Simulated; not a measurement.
# Ag3In3Ge2F at 2 levels of theory: results, times and hardware

The system is a crystal of composition Ag3In3Ge2F. A run at the r²SCAN level (9 atoms, 6×6×10 k mesh) took 61 s, on 1 thread of an Intel Xeon 6975P-C (Granite Rapids).

Cell: 9 atoms, space group P-62m, edges of 8.369, 8.369 and 2.983 Å, angles of 90°, 90° and 120°, 20.10 Å³ per atom. Single points with forces and stress, run with an electronic-structure code. Settings: a 6×6×10 k mesh; no spin polarisation. Each run used 1 thread of an Intel Xeon 6975P-C (Granite Rapids).
- PBE (plane waves to 420 eV with PAW; also bands on a path, DOS, Bader charges, populations and fields on a grid): 3.4 min; no gap, pressure 0.0 GPa, largest force 0.002 eV/Å
- r²SCAN (plane waves to 500 eV with PAW): 61 s; no gap, pressure −2.3 GPa, largest force 0.024 eV/Å

No ratio is drawn from the two times, since the runs differ in settings.

The r²SCAN run was launched with `dft run input.yaml --threads 1 --pin off --max-ram 2560MiB --backend cpu --events-out ev --progress --plain --runs-dir out`.

Each time is the wall time of a single run on a host shared with other jobs, which makes it rough. The program was a development build of December 2026, and later builds may differ in speed. The results hold for the settings shown, and need not be converged.
